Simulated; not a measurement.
# C4H8OSSi at 4 levels of theory: results, times and hardware

C4H8OSSi (SMILES C=C1CCS[SiH]1O) has 15 atoms, and is taken here as neutral and with spin multiplicity 1. A run at the CCSD(T)/def2-SVP level (146 basis functions) needed 30 s, on 4 threads of an Arm Neoverse V1.

Neighbour distances include: Si–S 2.16 Å, C–S 1.86 Å, Si–O 1.67 Å, Si–C 1.89 Å. Single points, computed with an electronic-structure code. Each one ran with 4 threads of an Arm Neoverse V1.

| Method | Basis | Energy (hartree) | Correlation energy (hartree) | HOMO–LUMO gap (eV) | Dipole (D) | Wall time | Notes |
| --- | --- | --- | --- | --- | --- | --- | --- |
| PBE0 | def2-SVPD (218 functions) | −919.31558 | – | 6.14 | 2.98 | 7.2 s | also forces |
| MP2 | def2-TZVPP (351 functions) | −918.82758 | −1.19082 | – | – | 14 s | 15 frozen orbitals |
| CCSD(T) | def2-SVP (146 functions) | −918.17486 | −1.05179 | – | – | 30 s | 15 frozen orbitals |

No ratio to PBE0/def2-SVPD is drawn for MP2/def2-TZVPP or CCSD(T)/def2-SVP, since the runs differ in settings.

Another geometry was used too. Neighbour distances include: Si–S 2.15 Å, C–S 1.83 Å, Si–O 1.62 Å, Si–C 1.89 Å. Single point, computed with an electronic-structure code. Settings: def2-SVP (146 functions); no search from other starts. r²SCAN-D4 took 2.2 s on 4 threads of an Arm Neoverse V1. Result: energy −919.62993 hartree.

The CCSD(T)/def2-SVP run was launched with `dft run input.yaml --threads 4 --pin off --max-ram 7830MiB --events-out events.jsonl --progress --plain --runs-dir runs`.

Times are wall-clock times, each measured once on a host shared with other jobs, which makes it rough. The program was a development build of December 2026, and later builds may differ in speed. Unless noted, its times include a search for a lower state from other starts. Results belong to these settings; their convergence is not shown here.
